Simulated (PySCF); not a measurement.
# Timings for C2H14N2OSi3: ωB97X-D and B3LYP

C2H14N2OSi3 (SMILES CCO[SiH](N)N([SiH3])[SiH3]) has 22 atoms, and is taken here as neutral and with spin multiplicity 1. A run at the B3LYP/def2-SVP level (194 basis functions) needed 40 s in PySCF, on 1 thread of an Intel Xeon at 2.5 GHz.

Neighbour distances include: Si–O 1.62 Å, Si–N 1.73 to 1.74 Å, C–O 1.40 Å, C–C 1.52 Å. NMR calculation, computed with PySCF 2.14.0 (with in-house routines). Settings: 6-31G* (152 functions); density fitting. ωB97X-D took 88 s on 1 thread of an Intel Xeon at 2.5 GHz. Result: mean C shielding 158.6 ppm, mean H shielding 29.08 ppm, HOMO–LUMO gap 11.38 eV.

The geometry is the same as above. Single point, computed with PySCF 2.14.0 (with in-house routines). Settings: def2-SVP (194 functions); density fitting. B3LYP took 40 s on 1 thread of an Intel Xeon at 2.5 GHz. Result: energy −1137.55232 hartree, HOMO–LUMO gap 7.40 eV, dipole 1.63 D.

Each time is the wall time of a single run on a host shared with other jobs, which makes it rough. Results belong to these settings; their convergence is not shown here.
